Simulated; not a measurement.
# C4H8F2Si: results and run times by method

C4H8F2Si (SMILES F[Si]1(F)CCCC1) has 15 atoms, and is taken here as neutral and with spin multiplicity 1. A geometry optimisation at the B3LYP-D4/def2-TZVP level (271 basis functions) finished in 60 s, on 4 threads of an Arm Neoverse V1. Every run below took under five minutes.

Neighbour distances at the start: Si–F 1.64 Å, Si–C 1.88 Å, C–C 1.55 Å, C–H 1.11 Å. Geometry optimisations, run with an electronic-structure code.

| Method | Basis | Energy (hartree) | Dipole (D) | Wall time | Hardware |
| --- | --- | --- | --- | --- | --- |
| LDA | def2-SVP (142 functions) | −642.29841 | 2.47 | 8.8 s | 4 threads, Arm Neoverse V2 |
| r²SCAN-D4 | def2-TZVP (271 functions) | −646.53874 | 2.40 | 63 s | 4 threads, Arm Neoverse V1 |
| HF | 6-31G* (125 functions) | −644.08184 | 2.46 | 8.4 s | 4 threads, Arm Neoverse V2 |
| B3LYP-D4 | def2-TZVP (271 functions) | −646.78306 | 2.45 | 60 s | 4 threads, Arm Neoverse V1 |
| PBE0-D4 | def2-TZVP (271 functions) | −646.24558 | 2.47 | 17 s | 4 threads, AMD EPYC 9R45 (Zen 5) |

No ratio to LDA/def2-SVP is drawn for r²SCAN-D4/def2-TZVP, B3LYP-D4/def2-TZVP or PBE0-D4/def2-TZVP, since the runs differ in hardware and settings.

The B3LYP-D4/def2-TZVP run was launched with `dft run input.yaml --threads 4 --pin off --max-ram 10240MiB --backend cpu --events-out ev --progress --plain --runs-dir out`.

Each time is the wall time of a single run on a shared host, where other jobs can slow it. The times of the program are those of a development build of December 2026. Unless noted, its times include a search for a lower state from other starts. Results belong to these settings; their convergence is not shown here.
